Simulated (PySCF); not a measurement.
# C5H9N2: results and run times by method

C5H9N2 (SMILES Cc1c[nH+]n(C)c1) has 16 atoms, and is taken here with a charge of +1 and with spin multiplicity 1. An NMR calculation at the PBE0/pcSseg-1 level (164 basis functions) took 15 s in PySCF, on 1 thread of an Arm Neoverse V1. Every run below took under a minute.

Neighbour distances include: N–N 1.33 Å, C–N 1.34 to 1.45 Å, C–C 1.40 to 1.49 Å, N–H 1.02 Å. NMR calculation, computed with PySCF 2.14.0 (with in-house routines). Settings: pcSseg-1 (164 functions); density fitting. PBE0 took 15 s on 1 thread of an Arm Neoverse V1. Result: mean C shielding 91.4 ppm, mean H shielding 26.24 ppm, HOMO–LUMO gap 6.57 eV.

The geometry is the same as above. Single point, computed with PySCF 2.14.0 (with in-house routines). Settings: def2-TZVP (271 functions); density fitting; continuum solvent, benzonitrile. ωB97X-D3(BJ) took 18 s on 1 thread of an Arm Neoverse V1. Result: energy −305.53379 hartree, HOMO–LUMO gap 11.15 eV.

Times are wall-clock times, each measured once on a host shared with other jobs, which makes it rough. Results belong to these settings; their convergence is not shown here.
